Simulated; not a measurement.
# Timings for GeSiNH6: SVWN5 and CAM-B3LYP

GeSiNH6 has 9 atoms, and is taken here with a charge of +1 and with spin multiplicity 1. A run at the CAM-B3LYP/def2-SVPD level (130 basis functions) took 2.7 s, on 4 threads of an Intel Xeon Platinum 8175M (Skylake). Every run below took under ten seconds.

Neighbour distances: Ge–N 1.85 Å, Si–N 1.73 Å, Ge–H 1.54 Å, Si–H 1.49 Å. Single points, computed with an electronic-structure code. Hardware for each run: 4 threads of an Intel Xeon Platinum 8175M (Skylake).
- SVWN5 (def2-TZVPD, 188 functions): 1.7 s; energy −2419.65972 hartree
- CAM-B3LYP (def2-SVPD, 130 functions): 2.7 s; energy −2424.11172 hartree

No cost ratio is given, since the runs differ in settings.

The CAM-B3LYP/def2-SVPD run was launched with `dft run in.yaml --threads 4 --pin off --events-out ev --progress --plain --max-ram 10444MiB`.

Times are wall-clock times, each measured once on a host shared with other jobs, which makes it rough. The times of the program are those of a development build of December 2026. Unless noted, its times include a search for a lower state from other starts. Results belong to these settings; their convergence is not shown here.
